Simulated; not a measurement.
What PBE and CCSD(T) cost for CH2F2K

CH2F2K has 6 atoms, and is taken here with a charge of +1 and with spin multiplicity 1. A run at the CCSD(T)/def2-TZVPPD level (187 basis functions) finished in 48 s, on 4 threads of an Arm Neoverse V1.

Neighbour distances: K–F 3.10 Å, C–F 1.37 Å, C–H 1.09 Å. Single points, computed with an electronic-structure code. Settings: def2-TZVPPD (187 functions). Each one ran with 4 threads of an Arm Neoverse V1.

Method     Energy (hartree)  Correlation energy (hartree)  HOMO–LUMO gap (eV)  Wall time  Notes
PBE-D4     −838.40347        –                             –                   1.6 s
r²SCAN-D4  −838.72206        –                             –                   3.4 s
B3LYP-D4   −838.88138        –                             –                   2.4 s
PBE0-D4    −838.45604        –                             9.18                2.0 s
ωB97M-V    −838.76992        –                             –                   8.0 s
CCSD(T)    −837.90687        −0.87220                      –                   48 s       8 frozen orbitals

At the same numerical settings on the same kind of machine, r²SCAN-D4 took about 2.2 times as long as PBE-D4, ωB97M-V about 5.2 times and CCSD(T) about 31 times.

The CCSD(T) run was launched with:
    dft run in.yaml --threads 4 --pin off --events-out ev --progress --plain --max-ram 9574MiB

Times are wall-clock times, each measured once on a shared host, where other jobs can slow it. The program was a development build of December 2026, and later builds may differ in speed. Unless noted, its times include a search for a lower state from other starts. Results belong to these settings; their convergence is not shown here.
